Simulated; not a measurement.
How long does CCSD(T) take for C3H6ClFSi?

C3H6ClFSi (SMILES C=C(CCl)[SiH2]F) has 12 atoms, and is taken here as neutral and with spin multiplicity 1. A run at the CCSD(T)/def2-TZVPP level (292 basis functions) took 4.1 s, on one NVIDIA H100 GPU and 2 threads of an AMD EPYC 7R13 (Zen 3). Every run below took under ten seconds.

Neighbour distances include: C–Cl 1.80 Å, Si–F 1.60 Å, Si–C 1.87 Å, C–C 1.33 to 1.49 Å. Single points, run with an electronic-structure code. Each run used one NVIDIA H100 GPU and 2 threads of an AMD EPYC 7R13 (Zen 3).

Method     Basis                       Energy (hartree)  Correlation energy (hartree)  HOMO–LUMO gap (eV)  Dipole (D)  Wall time  Notes
PBE-D4     def2-TZVPP (292 functions)  −967.03261        –                             5.06                1.84        2.8 s      also forces
r²SCAN-D4  def2-TZVPP (292 functions)  −967.45236        –                             5.49                1.91        2.4 s      also forces
PBE0-D4    def2-TZVPP (292 functions)  −967.11371        –                             7.22                –           2.4 s
ωB97M-V    def2-TZVPP (292 functions)  −967.49506        –                             11.53               1.91        4.5 s      also forces
ωB97X-V    def2-TZVPP (292 functions)  −967.44045        –                             11.78               –           3.2 s
B2PLYP     def2-TZVPP (292 functions)  −967.20994        –                             –                   –           3.2 s      14 frozen orbitals
MP2        def2-QZVPP (548 functions)  −966.29806        −1.13618                      –                   –           3.9 s      14 frozen orbitals
CCSD(T)    def2-TZVPP (292 functions)  −966.27897        −1.14905                      –                   –           4.1 s      14 frozen orbitals

No ratio to PBE-D4/def2-TZVPP is drawn for the higher levels, because of different settings or a GPU on a shared host.

The CCSD(T)/def2-TZVPP run was launched with:
    dft run in.yaml --threads 2 --pin off --events-out ev --progress --plain --max-ram 22528MiB --backend cuda --devices 0, --max-vram 18GiB

Times are wall-clock times, each measured once on a host shared with other jobs, which makes it rough. Other jobs may have used the GPU too. The times of the program are those of a development build of December 2026. Unless noted, its times include a search for a lower state from other starts. Results belong to these settings; their convergence is not shown here.
